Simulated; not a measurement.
# How long does r²SCAN take for GaSiNH2O?

GaSiNH2O has 6 atoms, and is taken here as neutral and with spin multiplicity 1. A run at the r²SCAN-D4/def2-SVP level (88 basis functions) took 1.5 s, on 2 threads of an Arm Neoverse V2.

Neighbour distances include: Ga–O 2.27 Å, Ga–N 2.05 Å, Si–O 1.76 Å, Si–N 1.68 Å. Single points, computed with an electronic-structure code. Each one ran with 2 threads of an Arm Neoverse V2.
- r²SCAN-D4 (def2-SVP, 88 functions; no search from other starts): 1.5 s; energy −2345.04834 hartree, HOMO–LUMO gap 3.11 eV
- HF (STO-3G, 39 functions): 0.68 s; energy −2315.21840 hartree

No cost ratio is given, since the runs differ in settings.

The r²SCAN-D4/def2-SVP run was launched with `dft run input.yaml --threads 2 --pin off --max-ram 4350MiB --events-out events.jsonl --progress --plain --runs-dir runs`.

Each time is the wall time of a single run on a shared host, where other jobs can slow it. The times of the program are those of a development build of December 2026. Unless noted, its times include a search for a lower state from other starts. Results belong to these settings; their convergence is not shown here.
